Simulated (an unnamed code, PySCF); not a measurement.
C6H11: results and run times by method

C6H11 (SMILES CC=C(C)[CH+]C) has 17 atoms, and is taken here with a charge of +1 and with spin multiplicity 1. A run at the CCSD(T)/def2-SVP level (139 basis functions) finished in 22 s in the unnamed code, on 4 threads of an Arm Neoverse V1.

Neighbour distances: C–C 1.39 to 1.50 Å, C–H 1.09 to 1.11 Å. Single points, computed with the unnamed code. Each run used 4 threads of an Arm Neoverse V1.

Method   Basis                       Energy (hartree)  Correlation energy (hartree)  Wall time  Notes
MP2      def2-TZVPP (340 functions)  −234.40692        −0.98163                      8.1 s      6 frozen orbitals
CCSD(T)  def2-SVP (139 functions)    −234.08344        −0.91310                      22 s       6 frozen orbitals

No ratio is drawn from the two times, since the runs differ in settings.

Another geometry was used too. Neighbour distances: C–C 1.39 to 1.50 Å, C–H 1.08 to 1.10 Å. NMR calculation, computed with PySCF 2.14.0 (with in-house routines). Settings: pcSseg-1 (157 functions); density fitting; BHandHLYP. Result: mean C shielding 67.1 ppm, mean H shielding 27.53 ppm, HOMO–LUMO gap 6.87 eV.

Another geometry was used too. Neighbour distances: C–C 1.39 to 1.51 Å, C–H 1.08 to 1.10 Å. Single point, computed with the unnamed code. Settings: def2-SVP (139 functions); no search from other starts. r²SCAN-D4 took 1.8 s on 4 threads of an Arm Neoverse V1. Result: energy −234.62657 hartree.

The CCSD(T)/def2-SVP run was launched with:
    dft run input.yaml --threads 4 --pin off --max-ram 7830MiB --events-out events.jsonl --progress --plain --runs-dir runs

Times are wall-clock times, each measured once on a host shared with other jobs, which makes it rough. The unnamed code was a development build of December 2026, and later builds may differ in speed. Unless noted, its times include a search for a lower state from other starts. Results belong to these settings; their convergence is not shown here.
